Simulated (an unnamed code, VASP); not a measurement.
# How long does r²SCAN take for CoBi?

The system is a crystal of composition CoBi. A relaxation of cell and atoms at the r²SCAN level (2 atoms, 16×16×16 k mesh) finished in 21 min in VASP, with 1 MPI rank on an AMD EPYC (Zen 5).

Starting cell: 2 atoms, space group Pm-3m, edges of 3.361 Å, angles of 90°, 18.98 Å³ per atom. Relaxation of cell and atoms, run with VASP 6.6.1. Further output: populations. Settings: plane waves to 660 eV with PAW (Bi_d, Co); a 16×16×16 k mesh; spin-polarised. r²SCAN took 21 min with 1 MPI rank on an AMD EPYC (Zen 5). Result: relaxed volume 19.02 Å³/atom, no gap, net moment 1.33 μB.

The time of r²SCAN includes a first relaxation with PBE, which took 4.6 min.

Starting cell: 2 atoms, space group Pm-3m, edges of 3.279 Å, angles of 90°, 17.63 Å³ per atom. Relaxation of cell and atoms, computed with the unnamed code. Settings: plane waves to 420 eV with PAW; a 12×12×12 k mesh; no spin polarisation; PBEsol. Result: relaxed volume 17.58 Å³/atom, no gap.

Each step of the r²SCAN run was launched with `mpirun -np 1 vasp_std > vasp.out`.

Each time is the wall time of a single run on a host shared with other jobs, which makes it rough. The unnamed code was a development build of December 2026. Results belong to these settings; their convergence is not shown here.
